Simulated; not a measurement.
# How long does CCSD(T) take for CH2Cl2Sn2?

CH2Cl2Sn2 has 7 atoms, and is taken here as neutral and with spin multiplicity 1. A run at the CCSD(T)/def2-SVP level (112 basis functions) took 12 s, on 2 threads of an Intel Xeon Platinum 8488C (Sapphire Rapids).

Neighbour distances: Sn–Sn 3.33 Å, Sn–Cl 2.72 Å, Sn–C 2.25 Å, C–H 1.11 Å. Single points, computed with an electronic-structure code. Settings: core potential. Each run used 2 threads of an Intel Xeon Platinum 8488C (Sapphire Rapids).

| Method | Basis | Energy (hartree) | Correlation energy (hartree) | HOMO–LUMO gap (eV) | Dipole (D) | Wall time | Notes |
| --- | --- | --- | --- | --- | --- | --- | --- |
| PBE0 | def2-TZVPD (259 functions) | −1388.15044 | – | 4.33 | 2.61 | 16 s | also forces |
| MP2 | def2-TZVPP (243 functions) | −1386.06972 | −1.17263 | – | – | 9.6 s | 19 frozen orbitals |
| CCSD(T) | def2-SVP (112 functions) | −1385.18677 | −0.65721 | – | – | 12 s | 19 frozen orbitals |

No ratio to PBE0/def2-TZVPD is drawn for MP2/def2-TZVPP or CCSD(T)/def2-SVP, since the runs differ in settings.

Another geometry was used too. Neighbour distances: Sn–Sn 3.27 Å, Sn–Cl 2.58 to 2.59 Å, Sn–C 2.28 Å, C–H 1.09 Å. Single point, computed with an electronic-structure code. Settings: def2-SVP (112 functions); no search from other starts; core potential. r²SCAN-D4 took 2.0 s on 2 threads of an Intel Xeon Platinum 8488C (Sapphire Rapids). Result: energy −1388.19901 hartree.

The CCSD(T)/def2-SVP run was launched with `dft run input.yaml --threads 2 --pin off --max-ram 4350MiB --events-out events.jsonl --progress --plain --runs-dir runs`.

Times are wall-clock times, each measured once on a shared host, where other jobs can slow it. The times of the program are those of a development build of December 2026. Unless noted, its times include a search for a lower state from other starts. The results hold for the settings shown, and need not be converged.
